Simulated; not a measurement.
# Timings for C3H4BeO: HF and r²SCAN

C3H4BeO has 9 atoms, and is taken here as neutral and with spin multiplicity 1. A run at the r²SCAN-D4/def2-SVP level (85 basis functions) finished in 2.8 s, on 1 thread of an Arm Neoverse V1.

Neighbour distances: C–O 1.20 Å, C–C 1.33 to 1.47 Å, C–H 1.08 to 1.11 Å. No bond of normal length joins C3H4O and Be, which come within 3.42 Å. Single points, run with an electronic-structure code. Each run used 1 thread of an Arm Neoverse V1.
- r²SCAN-D4 (def2-SVP, 85 functions; no search from other starts): 2.8 s; energy −206.28330 hartree
- HF (STO-3G, 29 functions): 0.16 s; energy −202.65187 hartree

No ratio is drawn from the two times, since the runs differ in settings.

The r²SCAN-D4/def2-SVP run was launched with `dft run input.yaml --threads 1 --pin off --max-ram 2610MiB --events-out events.jsonl --progress --plain --runs-dir runs`.

Each time is the wall time of a single run on a host shared with other jobs, which makes it rough. The program was a development build of December 2026, and later builds may differ in speed. Unless noted, its times include a search for a lower state from other starts. The results hold for the settings shown, and need not be converged.
